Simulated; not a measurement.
# How long does r²SCAN take for GaAlBSiH4Cl?

GaAlBSiH4Cl has 9 atoms, and is taken here as neutral and with spin multiplicity 1. A run at the r²SCAN-D4/def2-SVP level (120 basis functions) needed 3.0 s, on 2 threads of an Intel Xeon Platinum 8375C (Ice Lake).

Neighbour distances include: Ga–Cl 2.44 Å, Ga–Si 2.67 Å, Al–Cl 2.28 Å, Al–Si 2.47 Å. Single points, run with an electronic-structure code. Hardware for each run: 2 threads of an Intel Xeon Platinum 8375C (Ice Lake).
- r²SCAN-D4 (def2-SVP, 120 functions; no search from other starts): 3.0 s; energy −2943.49866 hartree, HOMO–LUMO gap 1.30 eV
- HF (STO-3G, 54 functions): 3.6 s; energy −2906.68936 hartree

No ratio is drawn from the two times, since the runs differ in settings.

The r²SCAN-D4/def2-SVP run was launched with `dft run input.yaml --threads 2 --pin off --max-ram 4350MiB --events-out events.jsonl --progress --plain --runs-dir runs`.

Each time is the wall time of a single run on a host shared with other jobs, which makes it rough. The program was a development build of December 2026, and later builds may differ in speed. Unless noted, its times include a search for a lower state from other starts. The results hold for the settings shown, and need not be converged.
